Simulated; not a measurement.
# CH2AlBr2F: results and run times by method

CH2AlBr2F (SMILES [Br][Al-]1([Br])[CH2][F+]1) has 7 atoms, and is taken here as neutral and with spin multiplicity 1. A run at the CCSD(T)/def2-SVP level (120 basis functions) took 23 s, on 2 threads of an Arm Neoverse V1. Every run below took under a minute.

Neighbour distances include: Al–Br 2.27 Å, Al–F 1.96 Å, Al–C 1.95 Å, C–F 1.59 Å. Single points, computed with an electronic-structure code. Each run used 2 threads of an Arm Neoverse V1.
- PBE0 (def2-TZVPD, 252 functions; also forces): 17 s; energy −5529.23407 hartree, HOMO–LUMO gap 7.27 eV, dipole 2.91 D
- MP2 (def2-TZVPP, 228 functions; 25 frozen orbitals): 8.1 s; energy −5526.45666 hartree, correlation energy −1.03488 hartree
- CCSD(T) (def2-SVP, 120 functions; 25 frozen orbitals): 23 s; energy −5525.41403 hartree, correlation energy −0.87812 hartree

No ratio to PBE0/def2-TZVPD is drawn for MP2/def2-TZVPP or CCSD(T)/def2-SVP, since the runs differ in settings.

Another geometry was used too. Neighbour distances include: Al–Br 2.24 Å, Al–F 1.93 Å, Al–C 1.98 Å, C–F 1.52 Å. Single point, computed with an electronic-structure code. Settings: def2-SVP (120 functions); no search from other starts. r²SCAN-D4 took 2.6 s on 2 threads of an Arm Neoverse V1. Result: energy −5529.10593 hartree.

The CCSD(T)/def2-SVP run was launched with `dft run input.yaml --threads 2 --pin off --max-ram 4350MiB --events-out events.jsonl --progress --plain --runs-dir runs`.

Each time is the wall time of a single run on a shared host, where other jobs can slow it. The program was a development build of December 2026, and later builds may differ in speed. Unless noted, its times include a search for a lower state from other starts. The results hold for the settings shown, and need not be converged.
